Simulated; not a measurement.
# How long does B2GP-PLYP take for GeH2Se2Cl2?

GeH2Se2Cl2 has 7 atoms, and is taken here with a charge of +1 and with spin multiplicity 2. A run at the B2GP-PLYP/ANO-RCC-VTZP level (225 basis functions) needed 6.4 min, on 4 threads of an AMD EPYC 7R43 (Zen 3). Every run below took under ten minutes.

Neighbour distances: Ge–Se 2.33 Å, Ge–Cl 2.15 Å, Se–H 1.47 Å. Single point, computed with an electronic-structure code. Settings: def2-SVPD (190 functions); unrestricted. PBE0 took 34 s on 2 threads of an Arm Neoverse V2. Result: energy −7799.27162 hartree.

Another geometry was used too. Neighbour distances: Ge–Se 2.33 Å, Ge–Cl 2.14 Å, Se–H 1.47 Å. Single point, run with an electronic-structure code. Settings: ANO-RCC-VTZP (225 functions); unrestricted. B2GP-PLYP (37 frozen orbitals) took 6.4 min on 4 threads of an AMD EPYC 7R43 (Zen 3). Result: energy −7880.94962 hartree.

The B2GP-PLYP/ANO-RCC-VTZP run was launched with `dft run in.yaml --threads 4 --pin off --events-out ev --progress --plain --max-ram 11315MiB`.

Each time is the wall time of a single run on a host shared with other jobs, which makes it rough. The program was a development build of December 2026, and later builds may differ in speed. Unless noted, its times include a search for a lower state from other starts. Results belong to these settings; their convergence is not shown here.
